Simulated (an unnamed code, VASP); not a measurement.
# The cost of calculations on Ga2GeO4

The system is a crystal of composition Ga2GeO4. A relaxation of cell and atoms at the r²SCAN+rVV10 level (7 atoms, 6×6×6 k mesh) finished in 3.0 h in VASP, with 1 MPI rank on an Intel Xeon.

Starting cell: 7 atoms, space group I-4, edges of 5.397 Å, angles of 125.3°, 125.3° and 81°, 14.42 Å³ per atom. Relaxation of cell and atoms, computed with VASP 6.6.1. Settings: plane waves to 660 eV with PAW (Ga_d, Ge_d, O); a 6×6×6 k mesh; no spin polarisation. r²SCAN+rVV10 took 3.0 h with 1 MPI rank on an Intel Xeon. Result: relaxed volume 14.30 Å³/atom, gap 2.41 eV.

The time of r²SCAN+rVV10 includes a first relaxation with PBE, which took 47 min.

Starting cell: 7 atoms, space group I-4, edges of 5.195 Å, angles of 131°, 131° and 71.8°, 11.16 Å³ per atom. Relaxation of cell and atoms, computed with the unnamed code. Settings: plane waves to 420 eV with PAW; an 8×8×8 k mesh; no spin polarisation; PBEsol. Result: relaxed volume 14.42 Å³/atom, gap 2.16 eV.

Each step of the r²SCAN+rVV10 run was launched with `mpirun -np 1 vasp_std > vasp.out`.

Each time is the wall time of a single run on a shared host, where other jobs can slow it. The unnamed code was a development build of December 2026. Gaps are read on the k mesh, which can miss the band edges. The results hold for the settings shown, and need not be converged.
